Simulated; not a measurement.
# How long does HSE06 take for Pb2Te2?

The system is an interface cell of composition Pb2Te2. A run at the HSE06 level (4 atoms, 4×4×2 k mesh) needed 9.7 s, on 7 threads of an Arm Neoverse V2. Every run below took under ten seconds.

Cell: 4 atoms, edges of 4.444, 4.444 and 6.460 Å, angles of 90°. Single points with forces, populations and analysis of states, run with an electronic-structure code. Settings: a 4×4×2 k mesh; no spin polarisation. Hardware for each run: 7 threads of an Arm Neoverse V2.

| Method | Basis | Gap (eV) | Wall time |
| --- | --- | --- | --- |
| r²SCAN | PAW, 500 eV | 0.82 | 1.4 s |
| HSE06 | PAW, 420 eV | 0.93 | 9.7 s |

No ratio is drawn from the two times, since the runs differ in settings.

The HSE06 run was launched with `dft run in.yaml --threads 7 --pin off --max-ram 13300MiB --runs-dir r --events-out ev --progress --plain`.

Times are wall-clock times, each measured once on a host shared with other jobs, which makes it rough. The times of the program are those of a development build of December 2026. Gaps lie between the cell's highest filled and lowest empty level on the k mesh. Results belong to these settings; their convergence is not shown here.
